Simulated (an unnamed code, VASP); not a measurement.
# The cost of calculations on TiSi2

The system is a crystal of composition TiSi2. A relaxation of cell and atoms at the r²SCAN level (6 atoms, 12×12×8 k mesh) took 6.4 min in the unnamed code, on 1 thread of an Intel Xeon at 2.5 GHz (Skylake/Cascade Lake).

Starting cell: 6 atoms, space group P-6m2, edges of 4.443, 4.443 and 5.330 Å, angles of 90°, 90° and 120°, 15.19 Å³ per atom. Relaxation of cell and atoms, computed with the unnamed code. Settings: plane waves to 500 eV with PAW; a 12×12×8 k mesh; no spin polarisation. r²SCAN took 6.4 min on 1 thread of an Intel Xeon at 2.5 GHz (Skylake/Cascade Lake). Result: relaxed volume 14.62 Å³/atom, no gap.

Starting cell: 6 atoms, space group P-6m2, edges of 4.477, 4.477 and 5.367 Å, angles of 90°, 90° and 120°, 15.53 Å³ per atom. Relaxation of cell and atoms, run with VASP 6.6.1. Settings: plane waves to 500 eV with PAW (Si, Ti_sv); a 12×12×8 k mesh; no spin polarisation; PBE. Result: relaxed volume 14.94 Å³/atom, no gap.

A busy host probably lengthened the run of PBE.

The r²SCAN run was launched with `dft run input.yaml --threads 1 --pin off --max-ram 2560MiB --backend cpu --events-out ev --progress --plain --runs-dir out`.

Each time is the wall time of a single run on a host shared with other jobs, which makes it rough. The times of the unnamed code are those of a development build of December 2026. Results belong to these settings; their convergence is not shown here.
